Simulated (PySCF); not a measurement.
# The cost of calculations on C10H18N3O

C10H18N3O (SMILES NCCOCC[n+]1ccn2c1CCC2) has 32 atoms, and is taken here with a charge of +1 and with spin multiplicity 1. An NMR calculation at the B3LYP/pcSseg-1 level (328 basis functions) took 5.1 min in PySCF, on 1 thread of an Intel Xeon Platinum 8259CL (Cascade Lake). Every run below took under ten minutes.

Neighbour distances include: C–O 1.40 to 1.42 Å, C–N 1.33 to 1.46 Å, C–C 1.36 to 1.55 Å, N–H 1.02 Å. NMR calculations, run with PySCF 2.14.0 (with in-house routines). Settings: pcSseg-1 (328 functions); density fitting. Hardware for each run: 1 thread of an Intel Xeon Platinum 8259CL (Cascade Lake).

| Method | Mean C shielding (ppm) | Mean H shielding (ppm) | HOMO–LUMO gap (eV) | Wall time | Notes |
| --- | --- | --- | --- | --- | --- |
| PBE | 102.9 | 27.45 | 3.93 | 9.0 min |  |
| B3LYP | 101.5 | 27.70 | 5.92 | 5.1 min |  |
| PBE0 | 107.7 | 27.58 | 6.41 | 7.4 min | also fields on a grid |

No ratio to PBE is drawn for B3LYP or PBE0, because of different settings or possibly different loads on the hosts. A busy host probably lengthened the runs of PBE, B3LYP and PBE0.

Each time is the wall time of a single run on a shared host, where other jobs can slow it. Results belong to these settings; their convergence is not shown here.
